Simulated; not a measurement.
# What HF and r²SCAN cost for C5H6BPS

C5H6BPS (SMILES Bc1cpccc1S) has 14 atoms, and is taken here as neutral and with spin multiplicity 1. A run at the r²SCAN-D4/def2-SVP level (150 basis functions) took 6.0 s, on 2 threads of an Intel Xeon at 2.5 GHz (Skylake/Cascade Lake).

Neighbour distances include: C–S 1.76 Å, C–P 1.73 to 1.74 Å, C–C 1.37 to 1.41 Å, B–C 1.55 Å. Single points, computed with an electronic-structure code. Hardware for each run: 2 threads of an Intel Xeon at 2.5 GHz (Skylake/Cascade Lake).

| Method | Basis | Energy (hartree) | HOMO–LUMO gap (eV) | Wall time | Notes |
| --- | --- | --- | --- | --- | --- |
| r²SCAN-D4 | def2-SVP (150 functions) | −957.92660 | 2.67 | 6.0 s | no search from other starts |
| HF | STO-3G (54 functions) | −944.93112 | – | 1.0 s |  |

No ratio is drawn from the two times, since the runs differ in settings.

The r²SCAN-D4/def2-SVP run was launched with `dft run input.yaml --threads 2 --pin off --max-ram 5220MiB --events-out events.jsonl --progress --plain --runs-dir runs`.

Each time is the wall time of a single run on a host shared with other jobs, which makes it rough. The program was a development build of December 2026, and later builds may differ in speed. Unless noted, its times include a search for a lower state from other starts. Results belong to these settings; their convergence is not shown here.
